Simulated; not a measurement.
CoGaC2N3F5 at 2 levels of theory: results, times and hardware

The system is a periodic cell of composition CoGaC2N3F5. A run at the r²SCAN level (24 atoms, 4×4×4 k mesh) took 39 s, on 6 threads of an Intel Xeon Platinum 8488C (Sapphire Rapids). Every run below took under a minute.

Cell: 24 atoms, space group Imma, edges of 7.474 Å, angles of 121.2°, 105.8° and 102.2°, 12.95 Å³ per atom. Single points with forces and stress, computed with an electronic-structure code. Settings: a 4×4×4 k mesh; no spin polarisation. Each one ran with 6 threads of an Intel Xeon Platinum 8488C (Sapphire Rapids).

Method  Basis                         Gap (eV)  Pressure (GPa)  Largest force (eV/Å)  Wall time
PBE     PAW (an earlier set), 420 eV  none      1.2             8.969                 19 s
r²SCAN  PAW (an earlier set), 500 eV  none      −3.1            9.138                 39 s

No ratio is drawn from the two times, since the runs differ in settings. The forces show that the atoms are well away from equilibrium.

The r²SCAN run was launched with:
    dft run input.yaml --threads 6 --pin off --max-ram 14336MiB --backend cpu --events-out ev --progress --plain --runs-dir out

Each time is the wall time of a single run on a shared host, where other jobs can slow it. The times of the program are those of a development build of December 2026. Results belong to these settings; their convergence is not shown here.
